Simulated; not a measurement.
# Timings for BH3S2O: PBE, CCSD(T) and more

BH3S2O has 7 atoms, and is taken here as neutral and with spin multiplicity 1. A run at the CCSD(T)/def2-TZVPP level (188 basis functions) finished in 71 s, on 2 threads of an Arm Neoverse V1. Every run below took under five minutes.

Neighbour distances: S–S 1.86 Å, S–O 1.51 Å, B–O 1.55 Å, B–H 1.20 to 1.22 Å. Single points, run with an electronic-structure code. Settings: def2-TZVPP (188 functions). Each one ran with 2 threads of an Arm Neoverse V1.

| Method | Energy (hartree) | Correlation energy (hartree) | HOMO–LUMO gap (eV) | Wall time | Notes |
| --- | --- | --- | --- | --- | --- |
| PBE-D4 | −897.83736 | – | – | 2.4 s |  |
| r²SCAN-D4 | −898.17982 | – | – | 6.0 s |  |
| B3LYP-D4 | −898.33018 | – | – | 4.3 s |  |
| PBE0-D4 | −897.88594 | – | 3.38 | 3.9 s |  |
| ωB97M-V | −898.19027 | – | – | 13 s |  |
| CCSD(T) | −897.12938 | −0.80349 | – | 71 s | 12 frozen orbitals |

With matching settings and hardware, r²SCAN-D4 took about 2.5 times as long as PBE-D4, ωB97M-V about 5.4 times and CCSD(T) about 29 times.

The CCSD(T) run was launched with `dft run in.yaml --threads 2 --pin off --events-out ev --progress --plain --max-ram 4352MiB`.

Times are wall-clock times, each measured once on a host shared with other jobs, which makes it rough. The times of the program are those of a development build of December 2026. Unless noted, its times include a search for a lower state from other starts. The results hold for the settings shown, and need not be converged.
